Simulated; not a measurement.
# How long does r²SCAN take for SnSiH6O4?

SnSiH6O4 (SMILES [OH][SnH2][Si](O)(O)O) has 12 atoms, and is taken here as neutral and with spin multiplicity 1. A run at the r²SCAN-D4/def2-SVP level (130 basis functions) finished in 5.7 s, on 2 threads of an Arm Neoverse N1. Every run below took under ten seconds.

Neighbour distances include: Sn–Si 2.49 Å, Sn–O 1.99 Å, Si–O 1.61 to 1.62 Å, Sn–H 1.71 to 1.72 Å. Single points, computed with an electronic-structure code. Hardware for each run: 2 threads of an Arm Neoverse N1.
- r²SCAN-D4 (def2-SVP, 130 functions; no search from other starts; core potential): 5.7 s; energy −808.00544 hartree, HOMO–LUMO gap 5.35 eV
- HF (STO-3G, 62 functions): 1.2 s; energy −6547.81372 hartree

No ratio is drawn from the two times, since the runs differ in settings.

The r²SCAN-D4/def2-SVP run was launched with `dft run input.yaml --threads 2 --pin off --max-ram 6090MiB --events-out events.jsonl --progress --plain --runs-dir runs`.

Each time is the wall time of a single run on a shared host, where other jobs can slow it. The times of the program are those of a development build of December 2026. Unless noted, its times include a search for a lower state from other starts. Results belong to these settings; their convergence is not shown here.
